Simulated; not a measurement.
The cost of calculations on C2HF2Li

C2HF2Li has 6 atoms, and is taken here as neutral and with spin multiplicity 1. A run at the r²SCAN-D4/def2-SVP level (70 basis functions) finished in 4.2 s, on 1 thread of an AMD EPYC (Zen 3). Every run below took under ten seconds.

Neighbour distances: C–F 1.29 Å, C–C 1.19 Å, Li–F 1.53 Å, C–H 1.05 Å. No bond of normal length joins C2HF and LiF, which come within 2.43 Å. Single points, run with an electronic-structure code. Each one ran with 1 thread of an AMD EPYC (Zen 3).

Method     Basis                    Energy (hartree)  Wall time  Notes
r²SCAN-D4  def2-SVP (70 functions)  −283.60505        4.2 s      no search from other starts
HF         STO-3G (26 functions)    −278.67476        1.3 s

No ratio is drawn from the two times, since the runs differ in settings.

The r²SCAN-D4/def2-SVP run was launched with:
    dft run input.yaml --threads 1 --pin off --max-ram 2610MiB --events-out events.jsonl --progress --plain --runs-dir runs

Each time is the wall time of a single run on a host shared with other jobs, which makes it rough. The program was a development build of December 2026, and later builds may differ in speed. Unless noted, its times include a search for a lower state from other starts. The results hold for the settings shown, and need not be converged.
